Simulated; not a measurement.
The cost of calculations on NaAlSe2

The system is a crystal of composition NaAlSe2. A run at the HSE06 level (8 atoms, 4×4×4 k mesh) needed 72 s, on 4 threads of an Intel Xeon Platinum 8559C (Emerald Rapids). Every run below took under five minutes.

Cell: 8 atoms, space group I4/mcm, edges of 6.261 Å, angles of 104.8°, 104.8° and 119.2°, 23.10 Å³ per atom. Single points with forces and stress, computed with an electronic-structure code. Settings: no spin polarisation.

Method  Basis        k mesh  Gap (eV)  Pressure (GPa)  Largest force (eV/Å)  Wall time  Hardware                                               Notes
PBE     PAW, 420 eV  6×6×6   2.24      1.3             0.252                 3.7 s      4 threads, Intel Xeon Platinum 8559C (Emerald Rapids)  also bands on a path
r²SCAN  PAW, 500 eV  4×4×4   2.99      0.0             0.002                 8.4 s      2 threads, Arm Neoverse V1
HSE06   PAW, 420 eV  4×4×4   3.22      0.0             0.017                 72 s       4 threads, Intel Xeon Platinum 8559C (Emerald Rapids)  also bands on a path
PBE0    PAW, 420 eV  4×4×4   3.88      −0.1            0.022                 84 s       4 threads, Intel Xeon Platinum 8559C (Emerald Rapids)  also bands on a path

No ratio to PBE is drawn for r²SCAN, HSE06 or PBE0, since the runs differ in hardware or settings.

Starting cell: 8 atoms, space group I4/mcm, edges of 6.311 Å, angles of 104.8°, 104.8° and 119.3°, 23.64 Å³ per atom. Relaxation of cell and atoms, run with an electronic-structure code. Settings: plane waves to 500 eV with PAW; a 6×6×6 k mesh; no spin polarisation. r²SCAN took 15 s on 4 threads of an Intel Xeon Platinum 8559C (Emerald Rapids). Result: relaxed volume 23.10 Å³/atom, gap 2.99 eV.

The HSE06 run was launched with:
    dft run input.yaml --threads 4 --pin off --max-ram 5529MiB --backend cpu --events-out ev --progress --plain --runs-dir out

Times are wall-clock times, each measured once on a shared host, where other jobs can slow it. The times of the program are those of a development build of December 2026. Gaps are read on the k mesh, which can miss the band edges. The results hold for the settings shown, and need not be converged.
